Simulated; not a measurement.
# What PBE and r²SCAN cost for Ba3As2

The system is a crystal of composition Ba3As2. A run at the r²SCAN level (5 atoms, 6×6×6 k mesh) needed 39 s, on 1 thread of an Intel Xeon Platinum 8259CL (Cascade Lake).

Cell: 5 atoms, space group P-3m1, edges of 5.588, 5.588 and 7.120 Å, angles of 90°, 90° and 120°, 38.50 Å³ per atom. Single points, run with an electronic-structure code. Settings: a 6×6×6 k mesh; no spin polarisation. Each run used 1 thread of an Intel Xeon Platinum 8259CL (Cascade Lake).
- PBE (plane waves to 420 eV with PAW; started from an earlier run; also bands on a path): 31 s; gap 0.41 eV
- r²SCAN (plane waves to 500 eV with PAW; also forces and stress): 39 s; gap 0.63 eV, pressure −0.2 GPa, largest force 0.027 eV/Å

No ratio is drawn from the two times, since the runs differ in settings.

Starting cell: 5 atoms, space group P-3m1, edges of 5.358, 5.358 and 8.491 Å, angles of 90°, 90° and 120°, 42.22 Å³ per atom. Relaxation of cell and atoms, computed with an electronic-structure code. Settings: plane waves to 500 eV with PAW; a 6×6×4 k mesh; no spin polarisation. r²SCAN took 3.9 min on 1 thread of an Arm Neoverse V2. Result: relaxed volume 38.23 Å³/atom, gap 0.61 eV.

The r²SCAN (single point) run was launched with `dft run input.yaml --threads 1 --pin off --max-ram 2560MiB --backend cpu --events-out ev --progress --plain --runs-dir out`.

Each time is the wall time of a single run on a shared host, where other jobs can slow it. The program was a development build of December 2026, and later builds may differ in speed. Gaps are read on the k mesh, which can miss the band edges. The results hold for the settings shown, and need not be converged.
